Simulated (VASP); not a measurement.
# Timings for TiClF: PBE and r²SCAN

The system is a crystal of composition TiClF. A run at the r²SCAN level (6 atoms, 5×6×3 k mesh) needed 21 min in VASP, with 1 MPI rank on an Intel Xeon.

Cell: 6 atoms, space group Pmmn, edges of 4.043, 3.345 and 8.012 Å, angles of 90°, 18.06 Å³ per atom. Single point with forces, stress, populations and fields on a grid, computed with VASP 6.6.1. Settings: plane waves to 520 eV with PAW (Cl, F, Ti_sv); a 5×6×3 k mesh; spin-polarised; symmetry off. r²SCAN took 21 min with 1 MPI rank on an Intel Xeon. Result: gap 0.24 eV, pressure 4.2 GPa, largest force 1.977 eV/Å.

The forces show that the atoms are well away from equilibrium. The time of r²SCAN includes a first step with PBE, which took 4.3 min.

Another cell: 6 atoms, space group Pmmn, edges of 3.724, 3.429 and 8.386 Å, angles of 90°, 17.84 Å³ per atom. Single point with forces and stress, computed with VASP 6.6.1. Settings: plane waves to 600 eV with PAW (Cl, F, Ti_sv); a 9×10×4 k mesh; no spin polarisation. PBE took 4.1 min with 1 MPI rank on an AMD EPYC (Zen 5). Result: no gap, pressure 8.5 GPa, largest force 2.002 eV/Å.

The forces show that the atoms are well away from equilibrium.

Each step of the r²SCAN run was launched with `mpirun -np 1 vasp_std > vasp.out`.

Each time is the wall time of a single run on a shared host, where other jobs can slow it. Gaps are read on the k mesh, which can miss the band edges. Results belong to these settings; their convergence is not shown here.
